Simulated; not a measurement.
# Timings for C5H9FO: r²SCAN, CCSD(T) and more

C5H9FO (SMILES OC1CCCC1F) has 16 atoms, and is taken here as neutral and with spin multiplicity 1. A run at the CCSD(T)/def2-SVP level (143 basis functions) took 90 s, on 2 threads of an Intel Xeon at 2.5 GHz (Skylake/Cascade Lake).

Neighbour distances include: C–F 1.39 Å, C–O 1.41 Å, C–C 1.53 to 1.56 Å, O–H 0.97 Å. Single points, computed with an electronic-structure code. Each run used 2 threads of an Intel Xeon at 2.5 GHz (Skylake/Cascade Lake).

| Method | Basis | Energy (hartree) | Correlation energy (hartree) | Wall time | Notes |
| --- | --- | --- | --- | --- | --- |
| MP2 | def2-TZVPP (343 functions) | −370.35818 | −1.33379 | 33 s | 7 frozen orbitals |
| CCSD(T) | def2-SVP (143 functions) | −369.75150 | −1.15766 | 90 s | 7 frozen orbitals |

No cost ratio is given, since the runs differ in settings.

Another geometry was used too. Neighbour distances include: C–F 1.38 Å, C–O 1.41 Å, C–C 1.52 to 1.55 Å, O–H 0.96 Å. Single point, run with an electronic-structure code. Settings: def2-SVP (143 functions); no search from other starts. r²SCAN-D4 took 4.8 s on 2 threads of an Intel Xeon at 2.5 GHz (Skylake/Cascade Lake). Result: energy −370.52966 hartree, HOMO–LUMO gap 7.53 eV.

The CCSD(T)/def2-SVP run was launched with `dft run input.yaml --threads 2 --pin off --max-ram 5220MiB --events-out events.jsonl --progress --plain --runs-dir runs`.

Times are wall-clock times, each measured once on a shared host, where other jobs can slow it. The program was a development build of December 2026, and later builds may differ in speed. Unless noted, its times include a search for a lower state from other starts. Results belong to these settings; their convergence is not shown here.
